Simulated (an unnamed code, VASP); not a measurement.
# Timings for BF: PBE and r²SCAN

The system is a crystal of composition BF. A relaxation of cell and atoms at the r²SCAN level (2 atoms, 8×8×8 k mesh) finished in 66 s in VASP, with 1 MPI rank on an AMD EPYC 9R14 (Zen 4).

Starting cell: 2 atoms, space group Pm-3m, edges of 2.714 Å, angles of 90°, 9.99 Å³ per atom. Relaxation of cell and atoms, run with VASP 6.6.1. Settings: plane waves to 660 eV with PAW (B, F); an 8×8×8 k mesh; no spin polarisation. r²SCAN took 66 s with 1 MPI rank on an AMD EPYC 9R14 (Zen 4). Result: relaxed volume 10.99 Å³/atom, gap 0.27 eV.

The time of r²SCAN includes a first relaxation with PBE, which took 11 s.

Starting cell: 2 atoms, space group Pm-3m, edges of 2.598 Å, angles of 90°, 8.77 Å³ per atom. Relaxation of cell and atoms, run with the unnamed code. Settings: plane waves to 420 eV with PAW; a 6×6×6 k mesh; no spin polarisation; PBE. Result: relaxed volume 10.86 Å³/atom, gap 0.14 eV.

Each step of the r²SCAN run was launched with `mpirun -np 1 vasp_std > vasp.out`.

Each time is the wall time of a single run on a shared host, where other jobs can slow it. Gaps are read on the k mesh, which can miss the band edges. The results hold for the settings shown, and need not be converged.
